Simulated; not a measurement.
# What HF and r²SCAN cost for C4H6F2Si

C4H6F2Si (SMILES CC1(F)C=C[SiH]1F) has 13 atoms, and is taken here as neutral and with spin multiplicity 1. A run at the r²SCAN-D4/def2-SVP level (132 basis functions) finished in 1.9 s, on 4 threads of an Arm Neoverse V1. Every run below took under ten seconds.

Neighbour distances include: Si–F 1.62 Å, Si–C 1.89 to 1.95 Å, C–F 1.40 Å, C–C 1.34 to 1.52 Å. Single points, computed with an electronic-structure code. Each run used 4 threads of an Arm Neoverse V1.
- r²SCAN-D4 (def2-SVP, 132 functions; no search from other starts): 1.9 s; energy −644.65845 hartree
- HF (STO-3G, 45 functions): 0.18 s; energy −634.76396 hartree

No cost ratio is given, since the runs differ in settings.

The r²SCAN-D4/def2-SVP run was launched with `dft run input.yaml --threads 4 --pin off --max-ram 7830MiB --events-out events.jsonl --progress --plain --runs-dir runs`.

Each time is the wall time of a single run on a shared host, where other jobs can slow it. The program was a development build of December 2026, and later builds may differ in speed. Unless noted, its times include a search for a lower state from other starts. Results belong to these settings; their convergence is not shown here.
